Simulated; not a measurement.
CuGeH4 at 6 levels of theory: results, times and hardware

CuGeH4 (SMILES [Cu+].[GeH4]) has 6 atoms, and is taken here with a charge of +1 and with spin multiplicity 1. A run at the CCSD(T)/def2-TZVPPD level (189 basis functions) finished in 27 s, on 4 threads of an Intel Xeon Platinum 8375C (Ice Lake).

Neighbour distances: Ge–H 1.52 to 1.62 Å. No bond of normal length joins Cu and GeH4, which come within 2.86 Å. Single points, computed with an electronic-structure code. Settings: def2-TZVPPD (189 functions). Hardware for each run: 4 threads of an Intel Xeon Platinum 8375C (Ice Lake).

Method     Energy (hartree)  Correlation energy (hartree)  HOMO–LUMO gap (eV)  Wall time  Notes
PBE-D4     −3719.03019       –                             –                   1.2 s
r²SCAN-D4  −3719.56899       –                             –                   2.3 s
B3LYP-D4   −3719.71280       –                             –                   2.0 s
PBE0-D4    −3719.09850       –                             4.36                2.0 s
ωB97M-V    −3719.38753       –                             –                   6.0 s
CCSD(T)    −3717.09375       −0.71858                      –                   27 s       18 frozen orbitals

On like hardware and at like settings, r²SCAN-D4 took about 1.8 times as long as PBE-D4, ωB97M-V about 4.8 times and CCSD(T) about 21 times.

The CCSD(T) run was launched with:
    dft run in.yaml --threads 4 --pin off --events-out ev --progress --plain --max-ram 9574MiB

Each time is the wall time of a single run on a shared host, where other jobs can slow it. The program was a development build of December 2026, and later builds may differ in speed. Unless noted, its times include a search for a lower state from other starts. Results belong to these settings; their convergence is not shown here.
